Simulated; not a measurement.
The cost of calculations on C20H28B

C20H28B has 49 atoms, and is taken here with a charge of −1 and with spin multiplicity 3, which need not be its ground state. A run at the B2PLYP/def2-TZVP level (819 basis functions) took 18 s, on one NVIDIA H100 GPU and 2 threads of an AMD EPYC 7R13 (Zen 3), building on an earlier run. Every run below took under a minute.

Neighbour distances: C–C 1.49 to 1.60 Å, B–C 1.56 Å, C–H 1.10 to 1.13 Å, B–H 1.22 Å. Single points, computed with an electronic-structure code. Settings: def2-TZVP (819 functions); unrestricted; no search from other starts; density fitting. Each run used one NVIDIA H100 GPU and 2 threads of an AMD EPYC 7R13 (Zen 3).

Method   Energy (hartree)  Wall time  Notes
PBE-D4   −803.00771        15 s       started from an earlier run
PBE0-D4  −803.13842        16 s
B2PLYP   −803.24401        18 s       21 frozen orbitals; started from an earlier run

No ratio to PBE-D4 is drawn for PBE0-D4 or B2PLYP, because of different settings or a start from an earlier run. The highest filled level lies above zero in at least one run, where the extra charge is then held only by the finite basis.

The B2PLYP run was launched with:
    dft run in.yaml --threads 2 --pin off --events-out ev --progress --plain --max-ram 32768MiB --backend cuda --devices 0, --max-vram 18GiB

Each time is the wall time of a single run on a host shared with other jobs, which makes it rough. Other jobs may have used the GPU too. The times of the program are those of a development build of December 2026. Results belong to these settings; their convergence is not shown here.
